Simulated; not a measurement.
# The cost of calculations on CH9AlOSi2

CH9AlOSi2 (SMILES C[SiH2][AlH][O][SiH3]) has 14 atoms, and is taken here as neutral and with spin multiplicity 1. A run at the CCSD(T)/def2-TZVPP level (314 basis functions) needed 7.1 min, on 4 threads of an Intel Xeon Platinum 8488C (Sapphire Rapids). Every run below took under ten minutes.

Neighbour distances include: Al–Si 2.45 Å, Si–O 1.62 Å, Al–O 1.69 Å, Si–C 1.88 Å. Single points, run with an electronic-structure code. Each one ran with 4 threads of an Intel Xeon Platinum 8488C (Sapphire Rapids).

| Method | Basis | Energy (hartree) | Correlation energy (hartree) | HOMO–LUMO gap (eV) | Dipole (D) | Wall time | Notes |
| --- | --- | --- | --- | --- | --- | --- | --- |
| PBE-D4 | def2-TZVPP (314 functions) | −939.74313 | – | 3.92 | 0.80 | 2.7 s | also forces |
| r²SCAN-D4 | def2-TZVPP (314 functions) | −940.18427 | – | 4.40 | 0.79 | 4.0 s | also forces |
| B3LYP-D4 | def2-TZVPP (314 functions) | −940.42312 | – | 5.43 | 0.73 | 5.5 s | also forces |
| PBE0-D4 | def2-TZVPP (314 functions) | −939.83885 | – | 5.79 | – | 3.4 s |  |
| ωB97X-V | def2-TZVPP (314 functions) | −940.16136 | – | 9.94 | – | 8.0 s |  |
| B2PLYP | def2-TZVPP (314 functions) | −939.87821 | – | – | – | 6.5 s | 17 frozen orbitals |
| MP2 | def2-QZVPP (594 functions) | −938.76964 | −0.79705 | – | – | 30 s | 17 frozen orbitals |
| CCSD(T) | def2-TZVPP (314 functions) | −938.77809 | −0.83706 | – | – | 7.1 min | 17 frozen orbitals |

With matching settings and hardware, r²SCAN-D4/def2-TZVPP took about 1.5 times as long as PBE-D4/def2-TZVPP, and B3LYP-D4/def2-TZVPP about 2.1 times. No ratio to PBE-D4/def2-TZVPP is drawn for the other higher levels, since the runs differ in settings.

The CCSD(T)/def2-TZVPP run was launched with `dft run in.yaml --threads 4 --pin off --events-out ev --progress --plain --max-ram 10444MiB`.

Times are wall-clock times, each measured once on a shared host, where other jobs can slow it. The program was a development build of December 2026, and later builds may differ in speed. Unless noted, its times include a search for a lower state from other starts. The results hold for the settings shown, and need not be converged.
